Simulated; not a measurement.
Timings for C2H6NaSi: HF and r²SCAN

C2H6NaSi has 10 atoms, and is taken here with a charge of +1 and with spin multiplicity 1. A run at the r²SCAN-D4/def2-SVP level (91 basis functions) needed 2.0 s, on 2 threads of an Intel Xeon at 2.7 GHz.

Neighbour distances: Si–C 1.89 Å, C–C 1.33 Å, Si–H 1.45 to 1.56 Å, C–H 1.08 to 1.10 Å. No bond of normal length joins C2H6Si and Na, which come within 2.56 Å. Single points, run with an electronic-structure code. Hardware for each run: 2 threads of an Intel Xeon at 2.7 GHz.

Method     Basis                    Energy (hartree)  Wall time  Notes
r²SCAN-D4  def2-SVP (91 functions)  −531.05928        2.0 s      no search from other starts
HF         STO-3G (34 functions)    −523.64719        0.24 s

No cost ratio is given, since the runs differ in settings.

The r²SCAN-D4/def2-SVP run was launched with:
    dft run input.yaml --threads 2 --pin off --max-ram 4350MiB --events-out events.jsonl --progress --plain --runs-dir runs

Each time is the wall time of a single run on a shared host, where other jobs can slow it. The times of the program are those of a development build of December 2026. Unless noted, its times include a search for a lower state from other starts. Results belong to these settings; their convergence is not shown here.
